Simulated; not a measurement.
# The cost of calculations on MoN

The system is a crystal of composition MoN. A relaxation of cell and atoms at the r²SCAN level (6 atoms, 12×12×12 k mesh) took 21 min, on 1 thread of an Arm Neoverse V1.

Starting cell: 6 atoms, space group P-62m, edges of 5.129, 5.129 and 2.844 Å, angles of 90°, 90° and 120°, 10.80 Å³ per atom. Relaxation of cell and atoms, run with an electronic-structure code. Further output: populations. Settings: plane waves to 500 eV with PAW; a 12×12×12 k mesh; spin-polarised. r²SCAN took 21 min on 1 thread of an Arm Neoverse V1. Result: relaxed volume 10.80 Å³/atom, no gap, net moment 0.50 μB.

Starting cell: 6 atoms, space group P-62m, edges of 4.950, 4.950 and 2.768 Å, angles of 90°, 90° and 120°, 9.79 Å³ per atom. Relaxation of cell and atoms, computed with an electronic-structure code. Settings: plane waves to 420 eV with PAW; a 6×6×8 k mesh; no spin polarisation. PBEsol took 25 s on 1 thread of an Intel Xeon 6975P-C (Granite Rapids). Result: relaxed volume 10.59 Å³/atom, no gap.

The r²SCAN run was launched with `dft run input.yaml --threads 1 --pin off --max-ram 2560MiB --backend cpu --events-out ev --progress --plain --runs-dir out`.

Times are wall-clock times, each measured once on a host shared with other jobs, which makes it rough. The times of the program are those of a development build of December 2026. With spin, its times can include a search for a lower state. Some runs may not have reached the lowest state. Results belong to these settings; their convergence is not shown here.
